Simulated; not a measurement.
CH5OS: results and run times by method

CH5OS (SMILES C[OH+]S) has 8 atoms, and is taken here with a charge of +1 and with spin multiplicity 1. A run at the CCSD(T)/def2-TZVPP level (174 basis functions) finished in 48 s, on 2 threads of an Arm Neoverse N1. Every run below took under a minute.

Neighbour distances include: S–O 1.73 Å, C–O 1.49 Å, S–H 1.35 Å, O–H 0.97 Å. Single points, computed with an electronic-structure code. Settings: def2-TZVPP (174 functions). Each run used 2 threads of an Arm Neoverse N1.

Method     Energy (hartree)  Correlation energy (hartree)  HOMO–LUMO gap (eV)  Wall time  Notes
PBE-D4     −513.93654        –                             –                   2.6 s
r²SCAN-D4  −514.14863        –                             –                   4.7 s
B3LYP-D4   −514.27213        –                             –                   3.6 s
PBE0-D4    −513.97459        –                             5.83                3.5 s
ωB97M-V    −514.16968        –                             –                   11 s
CCSD(T)    −513.55608        −0.64439                      –                   48 s       7 frozen orbitals

With matching settings and hardware, r²SCAN-D4 took about 1.8 times as long as PBE-D4, ωB97M-V about 4.2 times and CCSD(T) about 18 times.

The CCSD(T) run was launched with:
    dft run in.yaml --threads 2 --pin off --events-out ev --progress --plain --max-ram 4352MiB

Times are wall-clock times, each measured once on a host shared with other jobs, which makes it rough. The times of the program are those of a development build of December 2026. Unless noted, its times include a search for a lower state from other starts. The results hold for the settings shown, and need not be converged.
